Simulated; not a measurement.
# How long does PBE0 take for C2H9OSi?

C2H9OSi (SMILES C[SiH](C)[OH2+]) has 13 atoms, and is taken here with a charge of +1 and with spin multiplicity 3, which need not be its ground state. A run at the PBE0/def2-TZVPD level (238 basis functions) needed 22 s, on 2 threads of an Arm Neoverse V2. Every run below took under a minute.

Neighbour distances include: Si–O 1.92 Å, Si–C 1.85 Å, Si–H 1.49 Å, O–H 0.98 Å. Single point, computed with an electronic-structure code. Settings: def2-TZVPD (238 functions); unrestricted. PBE0 took 22 s on 2 threads of an Arm Neoverse V2. Result: energy −445.63916 hartree.

Another geometry was used too. Neighbour distances include: Si–O 2.01 Å, Si–C 1.88 Å, Si–H 1.46 Å, O–H 0.97 Å. Single point, run with an electronic-structure code. Settings: def2-SVP (105 functions); unrestricted; no search from other starts. r²SCAN-D4 took 4.5 s on 2 threads of an Arm Neoverse V2. Result: energy −445.54812 hartree.

The PBE0/def2-TZVPD run was launched with `dft run input.yaml --threads 2 --pin off --max-ram 4350MiB --events-out events.jsonl --progress --plain --runs-dir runs`.

Times are wall-clock times, each measured once on a host shared with other jobs, which makes it rough. The program was a development build of December 2026, and later builds may differ in speed. Unless noted, its times include a search for a lower state from other starts. The results hold for the settings shown, and need not be converged.
